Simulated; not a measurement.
# The cost of calculations on CF6OSi

CF6OSi (SMILES FC(F)(F)O[Si](F)(F)F) has 9 atoms, and is taken here as neutral and with spin multiplicity 1. A run at the CCSD(T)/def2-SVP level (130 basis functions) needed 31 s, on 4 threads of an Arm Neoverse V1.

Neighbour distances: Si–F 1.56 Å, Si–O 1.63 Å, C–F 1.32 to 1.34 Å, C–O 1.34 Å. Single points, run with an electronic-structure code. Each run used 4 threads of an Arm Neoverse V1.

| Method | Basis | Energy (hartree) | Correlation energy (hartree) | HOMO–LUMO gap (eV) | Dipole (D) | Wall time | Notes |
| --- | --- | --- | --- | --- | --- | --- | --- |
| LDA | def2-TZVPP (290 functions) | −996.70537 | – | 8.94 | – | 1.8 s |  |
| BLYP-D4 | def2-TZVPP (290 functions) | −1002.44181 | – | 8.94 | – | 3.0 s |  |
| B97M-V | def2-TZVPP (290 functions) | −1002.18508 | – | 10.03 | – | 11 s |  |
| r²SCAN-D4 | def2-TZVPP (290 functions) | −1002.18085 | – | 10.13 | 0.31 | 7.0 s | also forces |
| HF | cc-pVTZ-DK (274 functions) | −1000.06669 | – | – | – | 2.5 s |  |
| HSE06-D4 | def2-TZVPP (290 functions) | −1001.65480 | – | 11.27 | – | 6.0 s |  |
| LC-ωPBE | def2-TZVPP (290 functions) | −1002.00972 | – | 17.31 | – | 3.6 s |  |
| PBE0-D4 | def2-TZVPP (290 functions) | −1001.68976 | – | 12.06 | – | 4.6 s |  |
| PBE-QIDH | def2-TZVPP (290 functions) | −1001.52325 | – | – | – | 9.5 s | 13 frozen orbitals |
| MP2 | def2-TZVPP (290 functions) | −1000.89981 | −1.97088 | – | – | 6.5 s | 13 frozen orbitals |
| RPA@PBE | def2-TZVPP (290 functions) | −1001.73211 | −2.92115 | – | – | 9.0 s | 13 frozen orbitals |
| CCSD(T) | def2-SVP (130 functions) | −999.42953 | −1.53139 | – | – | 31 s | 13 frozen orbitals |

At the same numerical settings on the same kind of machine, PBE-QIDH/def2-TZVPP took about 5.4 times as long as LDA/def2-TZVPP, MP2/def2-TZVPP about 3.7 times and RPA@PBE/def2-TZVPP about 5.1 times. No ratio to LDA/def2-TZVPP is drawn for r²SCAN-D4/def2-TZVPP or CCSD(T)/def2-SVP, since the runs differ in settings.

The CCSD(T)/def2-SVP run was launched with `dft run in.yaml --threads 4 --pin off --events-out ev --progress --plain --max-ram 11315MiB`.

Each time is the wall time of a single run on a host shared with other jobs, which makes it rough. The program was a development build of December 2026, and later builds may differ in speed. Unless noted, its times include a search for a lower state from other starts. The results hold for the settings shown, and need not be converged.
